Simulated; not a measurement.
# The cost of calculations on C3H2FGa

C3H2FGa (SMILES F[C]1=[C]2[CH2][Ga]12) has 7 atoms, and is taken here as neutral and with spin multiplicity 1. A run at the CCSD(T)/def2-SVP level (98 basis functions) needed 12 s, on 2 threads of an Intel Xeon Platinum 8259CL (Cascade Lake).

Neighbour distances: Ga–C 2.10 to 2.38 Å, C–F 1.31 Å, C–C 1.30 to 1.37 Å, C–H 1.10 Å. Single points, computed with an electronic-structure code. Each run used 2 threads of an Intel Xeon Platinum 8259CL (Cascade Lake).
- MP2 (def2-TZVPP, 200 functions; 13 frozen orbitals): 8.1 s; energy −2138.36769 hartree, correlation energy −0.93239 hartree
- CCSD(T) (def2-SVP, 98 functions; 13 frozen orbitals): 12 s; energy −2137.75062 hartree, correlation energy −0.82217 hartree

No cost ratio is given, since the runs differ in settings.

Another geometry was used too. Neighbour distances: Ga–C 2.26 to 2.44 Å, C–F 1.34 Å, C–C 1.27 to 1.36 Å, C–H 1.09 Å. Single point, run with an electronic-structure code. Settings: def2-SVP (98 functions); no search from other starts. r²SCAN-D4 took 2.1 s on 2 threads of an Intel Xeon Platinum 8259CL (Cascade Lake). Result: energy −2139.59508 hartree.

The CCSD(T)/def2-SVP run was launched with `dft run input.yaml --threads 2 --pin off --max-ram 4350MiB --events-out events.jsonl --progress --plain --runs-dir runs`.

Each time is the wall time of a single run on a host shared with other jobs, which makes it rough. The times of the program are those of a development build of December 2026. Unless noted, its times include a search for a lower state from other starts. The results hold for the settings shown, and need not be converged.
